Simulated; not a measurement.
# C12H10ClI at 5 levels of theory: results, times and hardware

C12H10ClI has 24 atoms, and is taken here as neutral and with spin multiplicity 1. A run at the MP2/def2-SVP level (262 basis functions) finished in 17 s, on 4 threads of an Arm Neoverse V2, building on an earlier run. Every run below took under a minute.

Neighbour distances: I–Cl 2.81 Å, C–I 2.22 to 2.23 Å, C–C 1.39 to 1.40 Å, C–H 1.09 Å. Single points, computed with an electronic-structure code. Settings: no search from other starts. Hardware for each run: 4 threads of an Arm Neoverse V2.

| Method | Basis | Energy (hartree) | Correlation energy (hartree) | HOMO–LUMO gap (eV) | Dipole (D) | Wall time | Notes |
| --- | --- | --- | --- | --- | --- | --- | --- |
| PBE-D4 | def2-SVP (262 functions) | −1219.85312 | – | 1.61 | – | 6.5 s | core potential; started from an earlier run |
| r²SCAN-D4 | def2-TZVP (519 functions) | −1221.10520 | – | 1.91 | 3.82 | 35 s | core potential; started from an earlier run; also forces |
| HF | STO-3G (106 functions) | −7759.72659 | – | 8.72 | – | 1.8 s |  |
| PBE0-D4 | def2-SVP (262 functions) | −1219.94452 | – | 3.23 | – | 11 s | core potential; started from an earlier run |
| MP2 | def2-SVP (262 functions) | −1217.59412 | −1.85141 | – | – | 17 s | 21 frozen orbitals; core potential; started from an earlier run |

No ratio to PBE-D4/def2-SVP is drawn for r²SCAN-D4/def2-TZVP, PBE0-D4/def2-SVP or MP2/def2-SVP, because of different settings or a start from an earlier run.

The MP2/def2-SVP run was launched with `dft run in.yaml --threads 4 --pin off --events-out ev --progress --plain --max-ram 6963MiB`.

Each time is the wall time of a single run on a shared host, where other jobs can slow it. The times of the program are those of a development build of December 2026. Results belong to these settings; their convergence is not shown here.
